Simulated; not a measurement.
# What PBE and HSE06 cost for Mo17AlS36

The system is a supercell of composition Mo17AlS36. A run at the HSE06 level (54 atoms, 1×1×1 shifted k mesh) took 14 min, on 8 threads of an Arm Neoverse V2, building on an earlier run.

Cell: 54 atoms, edges of 9.367, 9.367 and 12.083 Å, angles of 90°, 90° and 120°, 17.00 Å³ per atom. Single points with forces, computed with an electronic-structure code. Settings: a 1×1×1 shifted k mesh; spin-polarised; total moment held.

| Method | Basis | Gap (eV) | Largest force (eV/Å) | Net moment (μB) | Wall time | Hardware | Notes |
| --- | --- | --- | --- | --- | --- | --- | --- |
| PBE | PAW (an earlier set), 550 eV | 0.23 | 0.014 | 1.00 | 45 s | 8 threads, Arm Neoverse V2 |  |
| r²SCAN | PAW (an earlier set), 500 eV | 0.42 | 0.328 | 1.00 | 5.0 min | 8 threads, Intel Xeon Platinum 8488C (Sapphire Rapids) |  |
| HSE06 | PAW (an earlier set), 420 eV | – | 0.626 | – | 14 min | 8 threads, Arm Neoverse V2 | started from an earlier run; also populations, field gradients and analysis of states |

No ratio to PBE is drawn for r²SCAN or HSE06, since the runs differ in hardware or settings. At one k point in this cell, the results of HSE06 may be off.

The HSE06 run was launched with `dft run input.yaml --threads 8 --pin off --max-ram 18841MiB --backend cpu --events-out ev --progress --plain --runs-dir out`.

Times are wall-clock times, each measured once on a host shared with other jobs, which makes it rough. The program was a development build of December 2026, and later builds may differ in speed. With spin, its times can include a search for a lower state. Gaps lie between the cell's highest filled and lowest empty level on the k mesh. The 1×1×1 mesh is coarse, and a denser one would cost more. Some runs may not have reached the lowest state. Results belong to these settings; their convergence is not shown here.
